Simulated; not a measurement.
# How long does CCSD(T) take for GaPH4S?

GaPH4S has 7 atoms, and is taken here as neutral and with spin multiplicity 1. A run at the CCSD(T)/def2-TZVPP level (188 basis functions) needed 18 s, on 2 threads of an AMD EPYC 9R45 (Zen 5). Every run below took under a minute.

Neighbour distances include: Ga–S 2.53 Å, Ga–P 2.35 Å, P–S 2.20 Å, Ga–H 1.56 Å. Single points, run with an electronic-structure code. Each run used 2 threads of an AMD EPYC 9R45 (Zen 5).

| Method | Basis | Energy (hartree) | Correlation energy (hartree) | HOMO–LUMO gap (eV) | Dipole (D) | Wall time | Notes |
| --- | --- | --- | --- | --- | --- | --- | --- |
| LDA | def2-TZVPP (188 functions) | −2661.14987 | – | 3.59 | – | 0.65 s |  |
| revPBE-D4 | def2-TZVPP (188 functions) | −2666.57918 | – | 3.68 | – | 1.1 s |  |
| B97M-V | def2-TZVPP (188 functions) | −2666.28418 | – | 4.16 | – | 3.8 s |  |
| r²SCAN-D4 | def2-TZVPP (188 functions) | −2666.77456 | – | 4.07 | 0.71 | 2.6 s | also forces |
| BHLYP-D4 | def2-TZVPP (188 functions) | −2666.80915 | – | 7.43 | – | 1.4 s |  |
| HSE06-D4 | def2-TZVPP (188 functions) | −2666.30404 | – | 4.82 | – | 1.5 s |  |
| PBE0-D4 | def2-TZVPP (188 functions) | −2666.31961 | – | 5.58 | – | 1.5 s |  |
| B2PLYP | def2-TZVPP (188 functions) | −2666.21291 | – | – | – | 2.2 s | 19 frozen orbitals |
| MP2 | def2-QZVPP (349 functions) | −2664.78397 | −0.85005 | – | – | 7.5 s | 19 frozen orbitals |
| RPA@PBE | def2-TZVPP (188 functions) | −2664.78508 | −0.97402 | – | – | 1.6 s | 19 frozen orbitals |
| CCSD(T) | def2-TZVPP (188 functions) | −2664.51234 | −0.63979 | – | – | 18 s | 19 frozen orbitals |

At the same numerical settings on the same kind of machine, B2PLYP/def2-TZVPP took about 2.0 times as long as revPBE-D4/def2-TZVPP, RPA@PBE/def2-TZVPP about 1.4 times and CCSD(T)/def2-TZVPP about 16 times. No ratio to revPBE-D4/def2-TZVPP is drawn for r²SCAN-D4/def2-TZVPP or MP2/def2-QZVPP, since the runs differ in settings.

The CCSD(T)/def2-TZVPP run was launched with `dft run in.yaml --threads 2 --pin off --events-out ev --progress --plain --max-ram 4352MiB`.

Times are wall-clock times, each measured once on a host shared with other jobs, which makes it rough. The program was a development build of December 2026, and later builds may differ in speed. Unless noted, its times include a search for a lower state from other starts. Results belong to these settings; their convergence is not shown here.
